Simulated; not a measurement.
MgZnO2: results and run times by method

The system is a periodic cell of composition MgZnO2. A run at the HSE06 level (96 atoms, 1×1×1 k mesh) finished in 37 s, on one NVIDIA GB300 GPU and 8 threads of an Arm Neoverse V2. Every run below took under a minute.

Cell: 96 atoms, space group P1, edges of 9.769, 11.285 and 10.301 Å, angles of 90°, 11.83 Å³ per atom. Single points with forces, populations and analysis of states, run with an electronic-structure code. Settings: a 1×1×1 k mesh; no spin polarisation. Each run used one NVIDIA GB300 GPU and 8 threads of an Arm Neoverse V2.

Method  Basis        Gap (eV)  Largest force (eV/Å)  Wall time
PBE     PAW, 420 eV  1.92      0.215                 3.7 s
r²SCAN  PAW, 500 eV  2.42      0.111                 5.8 s
HSE06   PAW, 420 eV  3.68      0.164                 37 s

No ratio to PBE is drawn for r²SCAN or HSE06, because of different settings or a GPU on a shared host. The gap is 1.76 eV wider with HSE06 than with PBE.

The HSE06 run was launched with:
    dft run in.yaml --threads 8 --pin off --max-ram 118750MiB --runs-dir r --events-out ev --progress --plain --backend cuda --devices 0,

Times are wall-clock times, each measured once on a shared host, where other jobs can slow it. Other jobs may have used the GPU too. The times of the program are those of a development build of December 2026. Gaps are read on the k mesh, which can miss the band edges. Results belong to these settings; their convergence is not shown here.
